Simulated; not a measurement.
# C6H10O2: results and run times by method

C6H10O2 (SMILES CCC(=O)CC(C)=O) has 18 atoms, and is taken here as neutral and with spin multiplicity 3, which need not be its ground state. A run at the r²SCAN50/def2-TZVPD level (392 basis functions) needed 9.5 s, on one NVIDIA H100 GPU and 2 threads of an AMD EPYC 7R13 (Zen 3). Every run below took under ten minutes.

Neighbour distances: C–O 1.20 to 1.21 Å, C–C 1.50 to 1.52 Å, C–H 1.09 to 1.10 Å. Single points, computed with an electronic-structure code. Settings: STO-3G (50 functions); unrestricted. Hardware for each run: 4 threads of an Arm Neoverse V1.

| Method | Energy (hartree) | Correlation energy (hartree) | Wall time | Notes |
| --- | --- | --- | --- | --- |
| MP2 | −378.18040 | −0.34587 | 2.3 s | 8 frozen orbitals |
| CCSD | −378.30111 | −0.46657 | 3.6 s | 8 frozen orbitals |
| CCSD(T) | −378.30724 | −0.47270 | 4.2 s | 8 frozen orbitals |
| CCSDT | −378.30889 | −0.47431 | 7.2 min | 8 frozen orbitals |

No ratio to MP2 is drawn for CCSD, CCSD(T) or CCSDT, because of searches for a lower state. ⟨S²⟩ of the unrestricted determinant reaches 2.21, against 2.00 for a pure spin state. MP2 gives 73 % of the correlation energy of CCSD(T).

Neighbour distances: C–O 1.20 to 1.21 Å, C–C 1.50 to 1.52 Å, C–H 1.09 to 1.10 Å. Single point with forces, run with an electronic-structure code. Settings: def2-TZVPD (392 functions); unrestricted; no search from other starts. r²SCAN50 took 9.5 s on one NVIDIA H100 GPU and 2 threads of an AMD EPYC 7R13 (Zen 3). Result: energy −384.82301 hartree, dipole 1.99 D.

The r²SCAN50/def2-TZVPD run was launched with `dft run in.yaml --threads 2 --pin off --events-out ev --progress --plain --max-ram 32768MiB --backend cuda --devices 0, --max-vram 18GiB`.

Each time is the wall time of a single run on a host shared with other jobs, which makes it rough. Other jobs may have used the GPU too. The times of the program are those of a development build of December 2026. Unless noted, its times include a search for a lower state from other starts. Results belong to these settings; their convergence is not shown here.
